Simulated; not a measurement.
# GePH3: results and run times by method

GePH3 has 5 atoms, and is taken here as neutral and with spin multiplicity 5, which need not be its ground state. A run at the CCSDT(Q)/cc-pVTZ level (119 basis functions) finished in 38 s, on one NVIDIA H100 GPU and 2 threads of an AMD EPYC 7R13 (Zen 3). Every run below took under a minute.

Neighbour distances: Ge–P 2.31 Å, Ge–H 1.54 Å. Single points, run with an electronic-structure code.

| Method | Basis | Energy (hartree) | Correlation energy (hartree) | Wall time | Hardware | Notes |
| --- | --- | --- | --- | --- | --- | --- |
| PBE | cc-pVTZ (119 functions) | −2419.46110 | – | 12 s | 1 × NVIDIA H100 + 2 threads, AMD EPYC 7R13 (Zen 3) | unrestricted |
| r²SCAN | cc-pVTZ (119 functions) | −2419.90476 | – | 12 s | 1 × NVIDIA H100 + 2 threads, AMD EPYC 7R13 (Zen 3) | unrestricted |
| HF | cc-pVTZ (119 functions) | −2417.67628 | – | 2.8 s | 1 thread, AMD EPYC 7R13 (Zen 3) | unrestricted |
| B3LYP | cc-pVTZ (119 functions) | −2420.00547 | – | 11 s | 1 × NVIDIA H100 + 2 threads, AMD EPYC 7R13 (Zen 3) | unrestricted |
| PBE0 | cc-pVTZ (119 functions) | −2419.54659 | – | 13 s | 1 × NVIDIA H100 + 2 threads, AMD EPYC 7R13 (Zen 3) | unrestricted |
| ωB97M-V | cc-pVTZ (119 functions) | −2419.78378 | – | 16 s | 1 × NVIDIA H100 + 2 threads, AMD EPYC 7R13 (Zen 3) | unrestricted |
| B2PLYP | cc-pVTZ (119 functions) | −2419.39287 | – | 11 s | 1 × NVIDIA H100 + 2 threads, AMD EPYC 7R13 (Zen 3) | 19 frozen orbitals; unrestricted |
| MP2 | cc-pVDZ (60 functions) | −2417.78103 | −0.19400 | 7.0 s | 1 thread, Intel Xeon at 2.5 GHz | 14 frozen orbitals; restricted open-shell |
| RPA@PBE | cc-pVTZ (119 functions) | −2418.08863 | −0.45217 | 12 s | 1 × NVIDIA H100 + 2 threads, AMD EPYC 7R13 (Zen 3) | 19 frozen orbitals; unrestricted |
| CCSD(T) | cc-pVTZ (119 functions) | −2417.94186 | −0.26555 | 14 s | 1 × NVIDIA H100 + 2 threads, AMD EPYC 7R13 (Zen 3) | 19 frozen orbitals; unrestricted |
| CCSDT(Q) | cc-pVTZ (119 functions) | −2417.94400 | −0.26769 | 38 s | 1 × NVIDIA H100 + 2 threads, AMD EPYC 7R13 (Zen 3) | 19 frozen orbitals; unrestricted |

No ratio to PBE/cc-pVTZ is drawn for the higher levels, because of different hardware or settings or searches for a lower state. CCSDT(Q)/cc-pVTZ lies 2.14 millihartree below CCSD(T)/cc-pVTZ. A busy host probably lengthened several of these runs.

The CCSDT(Q)/cc-pVTZ run was launched with `dft run in.yaml --threads 2 --pin off --events-out ev --progress --plain --max-ram 24576MiB --backend cuda --devices 0, --max-vram 18GiB`.

Each time is the wall time of a single run on a shared host, where other jobs can slow it. Other jobs may have used the GPU too. The program was a development build of December 2026, and later builds may differ in speed. Unless noted, its times include a search for a lower state from other starts. The results hold for the settings shown, and need not be converged.
